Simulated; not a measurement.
# B10: results and run times by method

B10 has 10 atoms, and is taken here as neutral and with spin multiplicity 1. A run at the PBE0-D4/def2-TZVP level (310 basis functions) needed 4.8 s, on 4 threads of an Arm Neoverse V2, building on an earlier run. Every run below took under ten seconds.

Neighbour distances: B–B 1.53 to 1.80 Å. Single points, run with an electronic-structure code. Settings: def2-TZVP (310 functions); no search from other starts; started from an earlier run. Each one ran with 4 threads of an Arm Neoverse V2.
- PBE-D4 (also forces): 4.3 s; energy −247.87306 hartree, HOMO–LUMO gap 0.37 eV, dipole 0.73 D
- r²SCAN-D4: 6.5 s; energy −248.08408 hartree, HOMO–LUMO gap 0.52 eV
- PBE0-D4: 4.8 s; energy −247.88914 hartree, HOMO–LUMO gap 1.67 eV

No ratio to PBE-D4 is drawn for r²SCAN-D4 or PBE0-D4, since the runs differ in settings.

The PBE0-D4 run was launched with `dft run in.yaml --threads 4 --pin off --events-out ev --progress --plain --max-ram 6963MiB`.

Each time is the wall time of a single run on a host shared with other jobs, which makes it rough. The times of the program are those of a development build of December 2026. Results belong to these settings; their convergence is not shown here.
